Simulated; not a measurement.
# How long does PBE0 take for LiGeH3O?

LiGeH3O has 6 atoms, and is taken here as neutral and with spin multiplicity 1. A geometry optimisation at the PBE0-D4/def2-TZVP level (111 basis functions) finished in 91 s, on 2 threads of an Intel Xeon Platinum 8259CL (Cascade Lake). Every run below took under five minutes.

Neighbour distances at the start: Ge–O 1.67 Å, Li–O 1.79 Å, Ge–H 1.55 Å, Li–H 1.67 Å. Geometry optimisation, computed with an electronic-structure code. Settings: def2-TZVP (111 functions). PBE0-D4 took 91 s on 2 threads of an Intel Xeon Platinum 8259CL (Cascade Lake). Result: energy −2161.26684 hartree, dipole 6.37 D.

Neighbour distances at the start: Ge–O 1.73 Å, Li–O 1.61 Å, Ge–H 1.55 Å, Li–H 1.59 Å. Geometry optimisation, run with an electronic-structure code. Settings: def2-SVP (70 functions). PBE-D4 took 17 s on 2 threads of an Intel Xeon Platinum 8259CL (Cascade Lake). Result: energy −2160.75364 hartree, dipole 7.93 D.

The PBE0-D4/def2-TZVP run was launched with `dft run in.yaml --threads 2 --pin off --events-out ev --progress --plain --max-ram 4352MiB`.

Times are wall-clock times, each measured once on a shared host, where other jobs can slow it. The times of the program are those of a development build of December 2026. Unless noted, its times include a search for a lower state from other starts. The results hold for the settings shown, and need not be converged.
